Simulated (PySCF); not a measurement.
# How long does PBE0 take for C3H2NO3?

C3H2NO3 (SMILES N#CCOC(=O)[O-]) has 9 atoms, and is taken here with a charge of −1 and with spin multiplicity 1. An NMR calculation at the PBE0/pcSseg-1 level (129 basis functions) took 10 s in PySCF, on 1 thread of an Arm Neoverse V2. Every run below took under a minute.

Neighbour distances: C–O 1.21 to 1.50 Å, C–N 1.15 Å, C–C 1.44 Å, C–H 1.11 Å. NMR calculations, computed with PySCF 2.14.0 (with in-house routines). Settings: density fitting. Each one ran with 1 thread of an Arm Neoverse V2.

| Method | Basis | Mean C shielding (ppm) | Mean H shielding (ppm) | HOMO–LUMO gap (eV) | Wall time | Notes |
| --- | --- | --- | --- | --- | --- | --- |
| PBE0 | pcSseg-1 (129 functions) | 77.1 | 26.46 | 6.64 | 10 s | also field gradients and fields on a grid |
| WP04 | def2-SVPD (165 functions) | 86.1 | 26.92 | 5.56 | 6.9 s |  |

No ratio is drawn from the two times, since the runs differ in settings.

Times are wall-clock times, each measured once on a shared host, where other jobs can slow it. The results hold for the settings shown, and need not be converged.
